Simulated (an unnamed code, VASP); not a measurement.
# What HSE06 cost for Hg3Tl2Te4

The system is a crystal of composition Hg3Tl2Te4. A run at the HSE06 level (18 atoms, 2×2×2 k mesh) needed 8.1 min in the unnamed code, on 6 threads of an AMD EPYC 9R14 (Zen 4).

Cell: 18 atoms, space group C2/c, edges of 7.502, 7.502 and 14.233 Å, angles of 113.5°, 113.5° and 59.3°, 33.99 Å³ per atom. Single points with forces, stress, DOS, Bader charges, populations and fields on a grid, run with the unnamed code. Settings: no spin polarisation. Each run used 6 threads of an AMD EPYC 9R14 (Zen 4).

| Method | Basis | k mesh | Gap (eV) | Pressure (GPa) | Largest force (eV/Å) | Wall time | Notes |
| --- | --- | --- | --- | --- | --- | --- | --- |
| r²SCAN | PAW (an earlier set), 500 eV | 6×6×2 | 1.14 | 0.0 | 0.006 | 2.3 min | also bands on a path |
| HSE06 | PAW (an earlier set), 420 eV | 2×2×2 | 1.49 | 0.0 | 0.105 | 8.1 min | also bands on a path |
| PBE0 | PAW (an earlier set), 420 eV | 2×2×2 | 2.13 | −0.1 | 0.119 | 3.5 min |  |

No ratio to r²SCAN is drawn for HSE06 or PBE0, since the runs differ in settings.

Starting cell: 18 atoms, space group C2/c, edges of 7.316, 7.316 and 13.701 Å, angles of 113.5°, 113.5° and 60.4°, 31.42 Å³ per atom. Relaxation of cell and atoms, run with the unnamed code. Settings: plane waves to 500 eV with PAW (an earlier set); a 4×4×2 k mesh; no spin polarisation. r²SCAN took 3.2 min on 6 threads of an AMD EPYC 9R14 (Zen 4). Result: relaxed volume 33.99 Å³/atom, gap 1.14 eV.

Another cell: 18 atoms, space group C2/c, edges of 7.602, 7.602 and 14.311 Å, angles of 112.8°, 112.8° and 59.1°, 35.29 Å³ per atom. Single point with forces, stress and field gradients, computed with VASP 6.6.1. Settings: plane waves to 400 eV with PAW (Hg, Te, Tl_d); a 5×5×3 k mesh; no spin polarisation; revPBE with 4 MPI ranks on an Intel Xeon Platinum 8375C (Ice Lake). Result: gap 0.53 eV, pressure 0.8 GPa, largest force 0.065 eV/Å.

The HSE06 run was launched with `dft run input.yaml --threads 6 --pin off --max-ram 14336MiB --backend cpu --events-out ev --progress --plain --runs-dir out`.

Times are wall-clock times, each measured once on a shared host, where other jobs can slow it. The unnamed code was a development build of December 2026, and later builds may differ in speed. Gaps are read on the k mesh, which can miss the band edges. Results belong to these settings; their convergence is not shown here.
